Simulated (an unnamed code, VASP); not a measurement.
# What r²SCAN cost for LuAsF6

The system is a crystal of composition LuAsF6. A relaxation of cell and atoms at the r²SCAN+rVV10 level (8 atoms, 6×6×6 k mesh) took 2.0 min in the unnamed code, on 4 threads of an Arm Neoverse V2.

Starting cell: 8 atoms, space group R-3, edges of 5.865 Å, angles of 59°, 17.41 Å³ per atom. Relaxation of cell and atoms, run with the unnamed code. Further output: fields on a grid. Settings: plane waves to 500 eV with PAW; a 6×6×6 k mesh; no spin polarisation. r²SCAN+rVV10 took 2.0 min on 4 threads of an Arm Neoverse V2. Result: relaxed volume 14.60 Å³/atom, gap 4.98 eV.

The cell is the same as at the start above. Single point with forces, stress and fields on a grid, computed with VASP 6.6.1. Settings: plane waves to 700 eV with PAW (As_d, F, Lu); a 6×6×6 k mesh; no spin polarisation; PBEsol. Result: gap 4.59 eV, pressure 0.1 GPa, largest force 0.063 eV/Å.

The r²SCAN+rVV10 run was launched with `dft run input.yaml --threads 4 --pin off --max-ram 4608MiB --backend cpu --events-out ev --progress --plain --runs-dir out`.

Each time is the wall time of a single run on a host shared with other jobs, which makes it rough. The times of the unnamed code are those of a development build of December 2026. Gaps are read on the k mesh, which can miss the band edges. The results hold for the settings shown, and need not be converged.
